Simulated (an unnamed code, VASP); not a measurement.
# What PBE and HSE06 cost for SnBi3

The system is a crystal of composition SnBi3. A run at the HSE06 level (4 atoms, 6×6×6 k mesh) finished in 14 min in the unnamed code, on 2 threads of an Arm Neoverse V2.

Cell: 4 atoms, space group Fm-3m, edges of 5.586 Å, angles of 60°, 30.82 Å³ per atom. Single points with forces, stress, bands on a path, DOS and populations, run with the unnamed code. Settings: no spin polarisation.

| Method | Basis | k mesh | Gap (eV) | Pressure (GPa) | Wall time | Hardware | Notes |
| --- | --- | --- | --- | --- | --- | --- | --- |
| PBE | PAW, 420 eV | 10×10×10 | none | 0.0 | 70 s | 1 thread, Intel Xeon Platinum 8259CL (Cascade Lake) | also Bader charges |
| r²SCAN | PAW, 500 eV | 10×10×10 | none | −0.9 | 79 s | 1 thread, Intel Xeon Platinum 8488C (Sapphire Rapids) | also Bader charges and fields on a grid |
| HSE06 | PAW, 420 eV | 6×6×6 | none | −0.7 | 14 min | 2 threads, Arm Neoverse V2 | also fields on a grid |

No ratio to PBE is drawn for r²SCAN or HSE06, since the runs differ in hardware and settings.

Starting cell: 4 atoms, space group Fm-3m, edges of 5.590 Å, angles of 60°, 30.87 Å³ per atom. Relaxations of cell and atoms, run with VASP 6.6.1. Settings: plane waves to 600 eV with PAW (Bi_d, Sn_d); a 10×10×10 k mesh; no spin polarisation.

| Method | Relaxed volume (Å³/atom) | Gap (eV) | Hardware |
| --- | --- | --- | --- |
| PBEsol | 29.20 | none | 1 MPI rank, AMD EPYC (Zen 5) |
| r²SCAN | 30.28 | none | 1 MPI rank, Intel Xeon |

The cell relaxes to 30.28 Å³ per atom with r²SCAN, against 29.20 with PBEsol.

The HSE06 run was launched with `dft run input.yaml --threads 2 --pin off --max-ram 5120MiB --backend cpu --events-out ev --progress --plain --runs-dir out`.

Times are wall-clock times, each measured once on a shared host, where other jobs can slow it. The times of the unnamed code are those of a development build of December 2026. The results hold for the settings shown, and need not be converged.
